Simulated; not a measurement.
# Timings for CKLiO2: r²SCAN and PBE0

CKLiO2 has 5 atoms, and is taken here as neutral and with spin multiplicity 3, which need not be its ground state. A run at the PBE0/def2-TZVPD level (170 basis functions) took 65 s, on 1 thread of an Arm Neoverse V1. Every run below took under five minutes.

Neighbour distances include: K–O 2.45 Å, K–C 2.61 Å, C–O 1.26 to 1.34 Å, Li–O 1.80 to 1.81 Å. Single point, run with an electronic-structure code. Settings: def2-TZVPD (170 functions); unrestricted. PBE0 took 65 s on 1 thread of an Arm Neoverse V1. Result: energy −795.67667 hartree.

Another geometry was used too. Neighbour distances include: K–O 2.46 Å, K–C 2.63 Å, C–O 1.27 to 1.35 Å, Li–O 1.81 to 1.82 Å. Single point, run with an electronic-structure code. Settings: def2-SVP (75 functions); unrestricted; no search from other starts. r²SCAN-D4 took 11 s on 1 thread of an Arm Neoverse V1. Result: energy −795.63576 hartree.

The PBE0/def2-TZVPD run was launched with `dft run input.yaml --threads 1 --pin off --max-ram 2610MiB --events-out events.jsonl --progress --plain --runs-dir runs`.

Each time is the wall time of a single run on a shared host, where other jobs can slow it. The program was a development build of December 2026, and later builds may differ in speed. Unless noted, its times include a search for a lower state from other starts. The results hold for the settings shown, and need not be converged.
